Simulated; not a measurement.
# How long does HSE06 take for Sr2ZrTiO6?

The system is a periodic cell of composition Sr2ZrTiO6. A run at the HSE06 level (40 atoms, 1×1×1 shifted k mesh) took 15 s, on one NVIDIA H100 GPU and 4 threads of an AMD EPYC 7R13 (Zen 3). Every run below took under a minute.

Cell: 40 atoms, space group Cc, edges of 7.999 Å, angles of 90°, 12.79 Å³ per atom. Single point with forces, populations, fields on a grid and analysis of states, run with an electronic-structure code. Settings: plane waves to 420 eV with PAW; a 1×1×1 shifted k mesh; no spin polarisation; symmetry off. HSE06 took 15 s on one NVIDIA H100 GPU and 4 threads of an AMD EPYC 7R13 (Zen 3). Result: gap 4.86 eV, largest force 0.235 eV/Å.

Starting cell: 40 atoms, edges of 8.021 Å, angles of 90°, 12.90 Å³ per atom. Relaxation of the atoms and part of the cell, run with an electronic-structure code. Further output: populations and fields on a grid. Settings: plane waves to 420 eV with PAW; a 1×1×1 shifted k mesh; no spin polarisation; symmetry off. PBEsol took 21 s on one NVIDIA H100 GPU and 4 threads of an AMD EPYC 7R13 (Zen 3). Result: relaxed volume 12.79 Å³/atom, gap 3.24 eV.

The HSE06 run was launched with `dft run in.yaml --threads 4 --pin off --max-ram 42750MiB --runs-dir r --events-out ev --progress --plain --backend cuda --devices 0, --max-vram 37GiB`.

Times are wall-clock times, each measured once on a shared host, where other jobs can slow it. Other jobs may have used the GPU too. The times of the program are those of a development build of December 2026. Gaps are read on the k mesh, which can miss the band edges. The 1×1×1 mesh is coarse, and a denser one would cost more. Results belong to these settings; their convergence is not shown here.
